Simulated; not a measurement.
# How long does r²SCAN take for AlPH6O3?

AlPH6O3 (SMILES O[PH2+][AlH-]([OH])[OH]) has 11 atoms, and is taken here as neutral and with spin multiplicity 1. A run at the r²SCAN-D4/def2-SVP level (108 basis functions) took 1.0 s, on 2 threads of an Intel Xeon 6975P-C (Granite Rapids).

Neighbour distances include: Al–P 2.50 Å, P–O 1.60 Å, Al–O 1.66 Å, P–H 1.39 to 1.40 Å. Single points, computed with an electronic-structure code. Each run used 2 threads of an Intel Xeon 6975P-C (Granite Rapids).

| Method | Basis | Energy (hartree) | HOMO–LUMO gap (eV) | Wall time | Notes |
| --- | --- | --- | --- | --- | --- |
| r²SCAN-D4 | def2-SVP (108 functions) | −812.62882 | 5.35 | 1.0 s | no search from other starts |
| HF | STO-3G (39 functions) | −800.91967 | – | 0.12 s |  |

No ratio is drawn from the two times, since the runs differ in settings.

The r²SCAN-D4/def2-SVP run was launched with `dft run input.yaml --threads 2 --pin off --max-ram 5220MiB --events-out events.jsonl --progress --plain --runs-dir runs`.

Each time is the wall time of a single run on a host shared with other jobs, which makes it rough. The times of the program are those of a development build of December 2026. Unless noted, its times include a search for a lower state from other starts. The results hold for the settings shown, and need not be converged.
